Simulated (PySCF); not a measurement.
B5: results and run times by method

B5 (SMILES [B][B][B][B][B]) has 5 atoms, and is taken here as neutral and with spin multiplicity 4, which need not be its ground state. A run at the B2PLYP/aug-cc-pVDZ level (115 basis functions) finished in 5.1 min in PySCF, on 1 thread of an Arm Neoverse V1.

Neighbour distances: B–B 1.43 to 1.52 Å. Single points, run with PySCF 2.14.0. Settings: unrestricted. Each run used 1 thread of an Arm Neoverse V1.

Method     Basis                        Energy (hartree)  Dipole (D)  Wall time  Notes
BLYP       aug-cc-pVDZ (115 functions)  −123.78110        0.00        58 s
PBE        aug-cc-pVDZ (115 functions)  −123.62321        0.00        58 s
M06-L      aug-cc-pVDZ (115 functions)  −123.81927        0.34        2.9 min
r²SCAN     aug-cc-pVDZ (115 functions)  −123.75167        0.19        2.8 min
HF         3-21G (45 functions)         −122.23307        0.00        2.0 s
B3LYP      aug-cc-pVDZ (115 functions)  −123.82972        0.00        63 s
CAM-B3LYP  aug-cc-pVDZ (115 functions)  −123.62856        0.01        4.9 min
PBE0       aug-cc-pVDZ (115 functions)  −123.63059        0.00        62 s
B2PLYP     aug-cc-pVDZ (115 functions)  −123.60329        –           5.1 min    5 frozen orbitals

On like hardware and at like settings, r²SCAN/aug-cc-pVDZ took about 2.9 times as long as PBE/aug-cc-pVDZ. No ratio to PBE/aug-cc-pVDZ is drawn for the other higher levels, because of possibly different loads on the hosts. ⟨S²⟩ of the unrestricted determinant reaches 5.59, against 3.75 for a pure spin state.

The B2PLYP/aug-cc-pVDZ run was launched with:
    OMP_NUM_THREADS=1 python calc.py

Each time is the wall time of a single run on a shared host, where other jobs can slow it. The results hold for the settings shown, and need not be converged.
